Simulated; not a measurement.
What r²SCAN and HSE06 cost for Mg8Zn8O16

The system is an interface cell of composition Mg8Zn8O16. A run at the HSE06 level (32 atoms, 3×4×1 k mesh) needed 33 s, on one NVIDIA H100 GPU and 4 threads of an AMD EPYC 7R13 (Zen 3).

Cell: 32 atoms, edges of 5.215, 3.230 and 22.530 Å, angles of 90°. Single points with forces, populations and analysis of states, run with an electronic-structure code. Settings: a 3×4×1 k mesh; no spin polarisation. Each run used one NVIDIA H100 GPU and 4 threads of an AMD EPYC 7R13 (Zen 3).

Method  Basis        Gap (eV)  Largest force (eV/Å)  Wall time
r²SCAN  PAW, 500 eV  1.74      0.101                 8.3 s
HSE06   PAW, 420 eV  3.01      0.163                 33 s

No cost ratio is given, since the runs differ in settings.

The HSE06 run was launched with:
    dft run in.yaml --threads 4 --pin off --max-ram 61750MiB --runs-dir r --events-out ev --progress --plain --backend cuda --devices 0, --max-vram 37GiB

Times are wall-clock times, each measured once on a host shared with other jobs, which makes it rough. Other jobs may have used the GPU too. The program was a development build of December 2026, and later builds may differ in speed. Gaps lie between the cell's highest filled and lowest empty level on the k mesh. The results hold for the settings shown, and need not be converged.
